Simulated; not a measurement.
# CoGa47O72: results and run times by method

The system is a supercell of composition CoGa47O72 with a charge of +1 per cell. A run at the r²SCAN level (120 atoms, 1×1×1 shifted k mesh) finished in 9.7 s, on one NVIDIA GB200 GPU and 8 threads of an Arm Neoverse V2. Every run below took under a minute.

Cell: 120 atoms, edges of 12.277, 9.142 and 11.621 Å, angles of 90°, 103.7° and 90°, 10.56 Å³ per atom. Single point with forces, populations and analysis of states, computed with an electronic-structure code. Settings: plane waves to 500 eV with PAW; a 1×1×1 shifted k mesh; spin-polarised; symmetry off. r²SCAN took 9.7 s on one NVIDIA GB200 GPU and 8 threads of an Arm Neoverse V2. Result: gap 0.85 eV, net moment 1.00 μB.

Starting cell: 120 atoms, edges of 12.277, 9.142 and 11.621 Å, angles of 90°, 103.7° and 90°, 10.56 Å³ per atom. Its atoms' positions may differ from those above. Relaxation of the atoms, computed with an electronic-structure code. Further output: populations. Settings: plane waves to 420 eV with PAW; a 1×1×1 shifted k mesh; spin-polarised; symmetry off. PBEsol took 11 s on one NVIDIA GB200 GPU and 8 threads of an Arm Neoverse V2. Result: gap 0.27 eV, net moment 1.00 μB.

The r²SCAN run was launched with `dft run in.yaml --threads 8 --pin off --max-ram 118750MiB --runs-dir r --events-out ev --progress --plain --backend cuda --devices 0, --max-vram 170GiB`.

Times are wall-clock times, each measured once on a host shared with other jobs, which makes it rough. Other jobs may have used the GPU too. The program was a development build of December 2026, and later builds may differ in speed. With spin, its times can include a search for a lower state. Gaps lie between the cell's highest filled and lowest empty level on the k mesh. The results hold for the settings shown, and need not be converged.
